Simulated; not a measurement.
# The cost of calculations on Mn3

Mn3 has 3 atoms, and is taken here as neutral and with spin multiplicity 12, which need not be its ground state. A run at the RPA@PBE/def2-TZVP level (135 basis functions) needed 3.1 s, on 4 threads of an AMD EPYC 9B14, building on an earlier run. Every run below took under ten seconds.

Neighbour distances: Mn–Mn 2.52 Å. Single points, computed with an electronic-structure code. Settings: unrestricted; no search from other starts. Each run used 4 threads of an AMD EPYC 9B14.

| Method | Basis | Energy (hartree) | Correlation energy (hartree) | Wall time | Notes |
| --- | --- | --- | --- | --- | --- |
| LDA | def2-TZVP (135 functions) | −3445.88306 | – | 1.1 s | started from an earlier run |
| PBE-D4 | def2-TZVP (135 functions) | −3452.23871 | – | 2.1 s | started from an earlier run; also forces |
| r²SCAN-D4 | def2-TZVP (135 functions) | −3452.85983 | – | 4.0 s | started from an earlier run |
| HF | STO-3G (54 functions) | −3412.91865 | – | 1.5 s |  |
| B3LYP-D4 | def2-TZVP (135 functions) | −3452.99832 | – | 3.4 s | started from an earlier run |
| HSE06-D4 | def2-TZVP (135 functions) | −3452.24181 | – | 3.1 s | started from an earlier run |
| PBE0-D4 | def2-TZVP (135 functions) | −3452.26073 | – | 3.3 s | started from an earlier run |
| RPA@PBE | def2-TZVP (135 functions) | −3450.95198 | −2.02321 | 3.1 s | 15 frozen orbitals; started from an earlier run |

No ratio to PBE-D4/def2-TZVP is drawn for the higher levels, since the runs differ in settings. ⟨S²⟩ of the unrestricted determinant reaches 37.84, against 35.75 for a pure spin state.

The RPA@PBE/def2-TZVP run was launched with `dft run in.yaml --threads 4 --pin off --events-out ev --progress --plain --max-ram 3916MiB`.

Each time is the wall time of a single run on a shared host, where other jobs can slow it. The program was a development build of December 2026, and later builds may differ in speed. Results belong to these settings; their convergence is not shown here.
